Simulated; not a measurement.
# Timings for C2H8AlFSi: PBE, CCSD(T) and more

C2H8AlFSi (SMILES C[Si](C)(F)[AlH2]) has 13 atoms, and is taken here as neutral and with spin multiplicity 1. A run at the CCSD(T)/def2-TZVPP level (289 basis functions) took 6.5 min, on 4 threads of an Arm Neoverse N1. Every run below took under ten minutes.

Neighbour distances include: Al–Si 2.48 Å, Si–F 1.62 Å, Si–C 1.87 Å, Al–H 1.59 Å. Single points, computed with an electronic-structure code. Each run used 4 threads of an Arm Neoverse N1.

| Method | Basis | Energy (hartree) | Correlation energy (hartree) | HOMO–LUMO gap (eV) | Dipole (D) | Wall time | Notes |
| --- | --- | --- | --- | --- | --- | --- | --- |
| PBE-D4 | def2-TZVPP (289 functions) | −712.45346 | – | 3.14 | 1.70 | 5.5 s | also forces |
| r²SCAN-D4 | def2-TZVPP (289 functions) | −712.80559 | – | 3.62 | 1.73 | 10 s | also forces |
| B3LYP-D4 | def2-TZVPP (289 functions) | −713.02028 | – | 4.65 | 1.72 | 11 s | also forces |
| PBE0-D4 | def2-TZVPP (289 functions) | −712.52384 | – | 5.01 | – | 6.5 s |  |
| ωB97X-V | def2-TZVPP (289 functions) | −712.81025 | – | 9.17 | – | 17 s |  |
| B2PLYP | def2-TZVPP (289 functions) | −712.57946 | – | – | – | 12 s | 13 frozen orbitals |
| MP2 | def2-QZVPP (551 functions) | −711.74077 | −0.86788 | – | – | 49 s | 13 frozen orbitals |
| CCSD(T) | def2-TZVPP (289 functions) | −711.73854 | −0.89043 | – | – | 6.5 min | 13 frozen orbitals |

With matching settings and hardware, r²SCAN-D4/def2-TZVPP took about 1.8 times as long as PBE-D4/def2-TZVPP, and B3LYP-D4/def2-TZVPP about 1.9 times. No ratio to PBE-D4/def2-TZVPP is drawn for the other higher levels, since the runs differ in settings.

The CCSD(T)/def2-TZVPP run was launched with `dft run in.yaml --threads 4 --pin off --events-out ev --progress --plain --max-ram 10444MiB`.

Times are wall-clock times, each measured once on a shared host, where other jobs can slow it. The program was a development build of December 2026, and later builds may differ in speed. Unless noted, its times include a search for a lower state from other starts. Results belong to these settings; their convergence is not shown here.
